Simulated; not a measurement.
# How long does HSE06 take for MgGa35N36H?

The system is a supercell of composition MgGa35N36H. A run at the HSE06 level (73 atoms, 1×1×1 shifted k mesh) finished in 16 s, on one NVIDIA H100 GPU and 4 threads of an AMD EPYC 7R13 (Zen 3), building on an earlier run.

Cell: 73 atoms, edges of 9.656, 9.656 and 10.487 Å, angles of 90°, 90° and 120°, 11.60 Å³ per atom. Single points with forces, run with an electronic-structure code. Settings: no spin polarisation. Each one ran with one NVIDIA H100 GPU and 4 threads of an AMD EPYC 7R13 (Zen 3).
- PBE (plane waves to 420 eV with PAW (an earlier set); 2×2×2 shifted mesh; started from an earlier run; also populations and analysis of states): 6.3 s; gap 2.73 eV, largest force 0.127 eV/Å
- r²SCAN (plane waves to 500 eV with PAW (an earlier set); 2×2×2 shifted mesh): 5.6 s; gap 3.14 eV, largest force 0.480 eV/Å
- HSE06 (plane waves to 420 eV with PAW (an earlier set); 1×1×1 shifted mesh; started from an earlier run; also populations and analysis of states): 16 s; gap 4.78 eV, largest force 0.448 eV/Å

No ratio to PBE is drawn for r²SCAN or HSE06, since the runs differ in settings.

Each time is the wall time of a single run on a host shared with other jobs, which makes it rough. Other jobs may have used the GPU too. The times of the program are those of a development build of December 2026. Gaps lie between the cell's highest filled and lowest empty level on the k mesh. The 1×1×1 mesh is coarse, and a denser one would cost more. Results belong to these settings; their convergence is not shown here.
